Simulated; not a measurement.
# Li3Hf3Pb at 2 levels of theory: results, times and hardware

The system is a crystal of composition Li3Hf3Pb. A run at the r²SCAN level (7 atoms, 6×6×6 k mesh) finished in 20 s, on 1 thread of an Intel Xeon 6975P-C (Granite Rapids). Every run below took under a minute.

Cell: 7 atoms, space group P6mm, edges of 5.079, 5.079 and 6.101 Å, angles of 90°, 90° and 120°, 19.47 Å³ per atom. Single points with forces and stress, computed with an electronic-structure code. Settings: no spin polarisation. Hardware for each run: 1 thread of an Intel Xeon 6975P-C (Granite Rapids).
- PBE (plane waves to 420 eV with PAW; 6×6×4 mesh): 8.3 s; no gap, pressure 0.1 GPa, largest force 0.034 eV/Å
- r²SCAN (plane waves to 500 eV with PAW; 6×6×6 mesh): 20 s; no gap, pressure −1.0 GPa, largest force 0.035 eV/Å

No cost ratio is given, since the runs differ in settings.

The r²SCAN run was launched with `dft run input.yaml --threads 1 --pin off --max-ram 2560MiB --backend cpu --events-out ev --progress --plain --runs-dir out`.

Each time is the wall time of a single run on a shared host, where other jobs can slow it. The program was a development build of December 2026, and later builds may differ in speed. The results hold for the settings shown, and need not be converged.
